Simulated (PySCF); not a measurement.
# Timings for LrH2O: r²SCAN and B3LYP

LrH2O has 4 atoms, and is taken here with a charge of +3 and with spin multiplicity 1. A run at the B3LYP level (111 basis functions) took 8.3 s in PySCF, on 2 threads of an Arm Neoverse N1, building on an earlier run. Every run below took under a minute.

Neighbour distances: Lr–O 2.14 Å, O–H 1.00 Å. Single points with forces, run with PySCF 2.14.0. Settings: Lr Stuttgart RSC 1997 with ECP60, O def2-SVP, H def2-SVP (111 functions); density fitting; started from an earlier run. Hardware for each run: 2 threads of an Arm Neoverse N1.
- r²SCAN: 13 s; energy −1083.15862 hartree, HOMO–LUMO gap 5.38 eV
- B3LYP: 8.3 s; energy −1083.68677 hartree, HOMO–LUMO gap 6.14 eV

No cost ratio is given, because of a start from an earlier run.

The B3LYP run was launched with `OMP_NUM_THREADS=2 python run.py`.

Each time is the wall time of a single run on a shared host, where other jobs can slow it. The results hold for the settings shown, and need not be converged.
